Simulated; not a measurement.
# How long does HSE06 take for MgIn2Se4?

The system is a crystal of composition MgIn2Se4. A run at the HSE06 level (7 atoms, 4×4×4 k mesh) needed 3.5 min, on 4 threads of an Arm Neoverse V2.

Cell: 7 atoms, space group R-3m, edges of 13.467 Å, angles of 17.4°, 27.14 Å³ per atom. Single points with forces, stress and bands on a path, computed with an electronic-structure code. Settings: no spin polarisation. Each run used 4 threads of an Arm Neoverse V2.

| Method | Basis | k mesh | Gap (eV) | Pressure (GPa) | Largest force (eV/Å) | Wall time |
| --- | --- | --- | --- | --- | --- | --- |
| PBE | PAW, 420 eV | 8×8×8 | 0.42 | 2.4 | 0.233 | 11 s |
| r²SCAN | PAW, 500 eV | 8×8×8 | 0.89 | 0.7 | 0.027 | 22 s |
| HSE06 | PAW, 420 eV | 4×4×4 | 1.31 | 0.8 | 0.100 | 3.5 min |
| PBE0 | PAW, 420 eV | 4×4×4 | 1.96 | 0.7 | 0.112 | 3.5 min |

No ratio to PBE is drawn for r²SCAN, HSE06 or PBE0, since the runs differ in settings.

Starting cell: 7 atoms, space group R-3m, edges of 13.467 Å, angles of 17.4°, 27.15 Å³ per atom. Relaxation of cell and atoms, computed with an electronic-structure code. Settings: plane waves to 500 eV with PAW; a 6×6×6 k mesh; no spin polarisation. r²SCAN+rVV10 took 80 s on 4 threads of an Arm Neoverse V2. Result: relaxed volume 27.13 Å³/atom, gap 0.86 eV.

The HSE06 run was launched with `dft run input.yaml --threads 4 --pin off --max-ram 5529MiB --backend cpu --events-out ev --progress --plain --runs-dir out`.

Each time is the wall time of a single run on a shared host, where other jobs can slow it. The times of the program are those of a development build of December 2026. Gaps are read on the k mesh, which can miss the band edges. Results belong to these settings; their convergence is not shown here.
